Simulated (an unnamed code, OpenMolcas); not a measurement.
The cost of calculations on Si2H3F3

Si2H3F3 (SMILES F[Si](F)(F)[SiH3]) has 8 atoms, and is taken here as neutral and with spin multiplicity 3, which need not be its ground state. A run at the CCSD(T)/cc-pVDZ level (93 basis functions) took 4.9 min in the unnamed code, on 1 thread of an Arm Neoverse V2.

Neighbour distances: Si–Si 2.33 Å, Si–F 1.58 Å, Si–H 1.48 Å. Single points, computed with the unnamed code. Settings: cc-pVDZ (93 functions); unrestricted. Hardware for each run: 1 thread of an Arm Neoverse V2.

Method     Energy (hartree)  Correlation energy (hartree)  Wall time  Notes
PBE        −879.65147        –                             68 s
SVWN5      −876.00408        –                             90 s
HF         −877.84732        –                             29 s
BHLYP      −880.11647        –                             3.3 min
CAM-B3LYP  −880.16508        –                             4.0 min
PBE0       −879.70552        –                             1.7 min
B2PLYP     −879.75579        –                             3.6 min    13 frozen orbitals
MP2        −878.58968        −0.74236                      40 s       13 frozen orbitals
RPA@PBE    −878.95372        −1.17746                      80 s       13 frozen orbitals
CCSD(T)    −878.63800        −0.79067                      4.9 min    13 frozen orbitals

No ratio to PBE is drawn for the higher levels, because of different settings or searches for a lower state. MP2 gives 94 % of the correlation energy of CCSD(T).

The geometry is the same as above. Single points, computed with OpenMolcas 26.06. Settings: cc-pVDZ (93 functions); unrestricted. Each one ran with 1 thread of an AMD EPYC 7R43 (Zen 3).

Method  Energy (hartree)  Dipole (D)
PBE     −879.65147        1.39
r²SCAN  −880.06669        1.67
HF      −877.84732        2.65
B3LYP   −880.26676        1.76

The CCSD(T) run was launched with:
    dft run run.yaml --threads 1 --pin off --max-ram 3480MiB --events-out events.jsonl --progress --plain --runs-dir runs

Each time is the wall time of a single run on a host shared with other jobs, which makes it rough. The times of the unnamed code are those of a development build of December 2026. Unless noted, its times include a search for a lower state from other starts. Results belong to these settings; their convergence is not shown here.
